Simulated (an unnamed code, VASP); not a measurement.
# SrAuI3 at 2 levels of theory: results, times and hardware

The system is a crystal of composition SrAuI3. A relaxation of cell and atoms at the r²SCAN+rVV10 level (10 atoms, 4×4×4 k mesh) took 60 min in VASP, with 1 MPI rank on an AMD EPYC (Zen 5).

Starting cell: 10 atoms, space group Pm-3m, edges of 7.995 Å, angles of 60°, 36.14 Å³ per atom. Relaxation of cell and atoms, run with VASP 6.6.1. Settings: plane waves to 550 eV with PAW (Au, I, Sr_sv); a 4×4×4 k mesh; no spin polarisation. r²SCAN+rVV10 took 60 min with 1 MPI rank on an AMD EPYC (Zen 5). Result: relaxed volume 37.24 Å³/atom, no gap.

The time of r²SCAN+rVV10 includes a first relaxation with PBE, which took 7.3 min.

Starting cell: 10 atoms, space group Fm-3m, edges of 8.548 Å, angles of 60°, 44.16 Å³ per atom. Relaxation of cell and atoms, computed with the unnamed code. Further output: fields on a grid. Settings: plane waves to 420 eV with PAW; a 4×4×4 k mesh; no spin polarisation; PBEsol on 2 threads of an AMD EPYC 7R13 (Zen 3). Result: relaxed volume 36.14 Å³/atom, no gap.

Each step of the r²SCAN+rVV10 run was launched with `mpirun -np 1 vasp_std > vasp.out`.

Each time is the wall time of a single run on a host shared with other jobs, which makes it rough. The results hold for the settings shown, and need not be converged.
